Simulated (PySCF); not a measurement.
What mPW1PW91 and PBE0 cost for C6H9NO

C6H9NO (SMILES CN(C)C(=O)C1C=C1) has 17 atoms, and is taken here as neutral and with spin multiplicity 1. A TDDFT calculation at the PBE0/def2-SVPD level (235 basis functions) took 34 s in PySCF, on 1 thread of an Intel Xeon 6975P-C (Granite Rapids).

Neighbour distances: C–O 1.22 Å, C–N 1.36 to 1.44 Å, C–C 1.29 to 1.51 Å, C–H 1.06 to 1.10 Å. TDDFT calculations with polarisability, computed with PySCF 2.14.0 (with in-house routines). Settings: density fitting. Hardware for each run: 1 thread of an Intel Xeon 6975P-C (Granite Rapids).

Method    Basis                      Lowest singlet excitation (eV)  HOMO–LUMO gap (eV)  Wall time  Notes
PBE0      def2-SVPD (235 functions)  5.37                            6.69                34 s       6 singlets and 2 triplets; also fields on a grid
mPW1PW91  6-31G* (130 functions)     5.43                            6.90                11 s       3 singlets and 2 triplets

No cost ratio is given, since the runs differ in settings.

Times are wall-clock times, each measured once on a host shared with other jobs, which makes it rough. The results hold for the settings shown, and need not be converged.
